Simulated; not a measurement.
CH6ClO2ScSi: results and run times by method

CH6ClO2ScSi has 12 atoms, and is taken here as neutral and with spin multiplicity 1. A run at the CCSD(T)/def2-TZVPP level (325 basis functions) took 15 s, on one NVIDIA H100 GPU and 2 threads of an AMD EPYC 7R13 (Zen 3). Every run below took under a minute.

Neighbour distances include: Sc–Cl 2.32 Å, Sc–Si 3.51 Å, Sc–O 1.84 to 1.88 Å, Si–O 1.63 Å. Single points, run with an electronic-structure code. Each run used one NVIDIA H100 GPU and 2 threads of an AMD EPYC 7R13 (Zen 3).

Method      Basis                       Energy (hartree)  Correlation energy (hartree)  HOMO–LUMO gap (eV)  Dipole (D)  Wall time  Notes
BLYP-D4     def2-TZVPP (325 functions)  −1702.90802       –                             3.61                –           16 s
revPBE-D4   def2-TZVPP (325 functions)  −1702.63137       –                             3.81                –           19 s
B97M-V      def2-TZVPP (325 functions)  −1702.48900       –                             4.25                –           13 s
r²SCAN-D4   def2-TZVPP (325 functions)  −1702.73707       –                             4.34                3.04        15 s       also forces
HSE06-D4    def2-TZVPP (325 functions)  −1702.21585       –                             5.34                –           12 s
PBE0-D4     def2-TZVPP (325 functions)  −1702.24840       –                             6.12                –           13 s
r²SCANh-D4  def2-TZVPP (325 functions)  −1702.71546       –                             5.22                –           8.5 s
PBE-QIDH    def2-TZVPP (325 functions)  −1701.94329       –                             –                   –           14 s       18 frozen orbitals
MP2         def2-QZVPP (584 functions)  −1701.08874       −1.37667                      –                   –           13 s       18 frozen orbitals
RPA@PBE     def2-TZVPP (325 functions)  −1701.59517       −2.04327                      –                   –           11 s       18 frozen orbitals
CCSD(T)     def2-TZVPP (325 functions)  −1701.03014       −1.36323                      –                   –           15 s       18 frozen orbitals

No ratio to BLYP-D4/def2-TZVPP is drawn for the higher levels, because of different settings or a GPU on a shared host. A busy host probably lengthened these runs.

The CCSD(T)/def2-TZVPP run was launched with:
    dft run in.yaml --threads 2 --pin off --events-out ev --progress --plain --max-ram 32768MiB --backend cuda --devices 0, --max-vram 18GiB

Times are wall-clock times, each measured once on a host shared with other jobs, which makes it rough. Other jobs may have used the GPU too. The times of the program are those of a development build of December 2026. Unless noted, its times include a search for a lower state from other starts. The results hold for the settings shown, and need not be converged.
